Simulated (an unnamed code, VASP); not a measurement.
# BaTiO3 at 2 levels of theory: results, times and hardware

The system is a crystal of composition BaTiO3. A relaxation of cell and atoms at the r²SCAN+rVV10 level (10 atoms, 6×6×6 k mesh) needed 2.4 min in the unnamed code, on 4 threads of an Arm Neoverse N1.

Starting cell: 10 atoms, space group R3m, edges of 5.648 Å, angles of 59.8°, 12.69 Å³ per atom. Relaxation of cell and atoms, run with the unnamed code. Further output: fields on a grid. Settings: plane waves to 500 eV with PAW; a 6×6×6 k mesh; no spin polarisation. r²SCAN+rVV10 took 2.4 min on 4 threads of an Arm Neoverse N1. Result: relaxed volume 12.84 Å³/atom, gap 2.73 eV.

The cell is the same as at the start above. Single point with forces, stress and fields on a grid, computed with VASP 6.6.1. Settings: plane waves to 600 eV with PAW (Ba_sv, O, Ti_sv); a 4×4×4 k mesh; no spin polarisation. PBEsol result: gap 2.26 eV, pressure 1.8 GPa, largest force 0.050 eV/Å.

The r²SCAN+rVV10 run was launched with `dft run input.yaml --threads 4 --pin off --max-ram 4608MiB --backend cpu --events-out ev --progress --plain --runs-dir out`.

Each time is the wall time of a single run on a shared host, where other jobs can slow it. The times of the unnamed code are those of a development build of December 2026. Gaps are read on the k mesh, which can miss the band edges. Results belong to these settings; their convergence is not shown here.
